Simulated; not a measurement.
# The cost of calculations on LaPSe4

The system is a crystal of composition LaPSe4. A run at the r²SCAN level (6 atoms, 6×6×6 k mesh) took 1.8 min, on 1 thread of an Intel Xeon at 2.5 GHz (Skylake/Cascade Lake). Every run below took under five minutes.

Starting cell: 6 atoms, space group I-4, edges of 6.354 Å, angles of 124.4°, 124.4° and 82.6°, 27.97 Å³ per atom. Relaxation of cell and atoms, run with an electronic-structure code. Settings: plane waves to 420 eV with PAW; a 3×3×3 k mesh; no spin polarisation. PBE took 2.8 min on 1 thread of an Intel Xeon at 2.5 GHz (Skylake/Cascade Lake). Result: relaxed volume 28.71 Å³/atom, gap 0.97 eV.

Another cell: 6 atoms, space group I-4, edges of 6.060 Å, angles of 110.9°, 110.9° and 106.7°, 28.50 Å³ per atom. Single point with forces and stress, computed with an electronic-structure code. Settings: plane waves to 500 eV with PAW; a 6×6×6 k mesh; no spin polarisation. r²SCAN took 1.8 min on 1 thread of an Intel Xeon at 2.5 GHz (Skylake/Cascade Lake). Result: gap 1.15 eV, pressure −0.9 GPa, largest force 0.321 eV/Å.

The r²SCAN run was launched with `dft run input.yaml --threads 1 --pin off --max-ram 2560MiB --backend cpu --events-out ev --progress --plain --runs-dir out`.

Times are wall-clock times, each measured once on a host shared with other jobs, which makes it rough. The times of the program are those of a development build of December 2026. Gaps are read on the k mesh, which can miss the band edges. The results hold for the settings shown, and need not be converged.
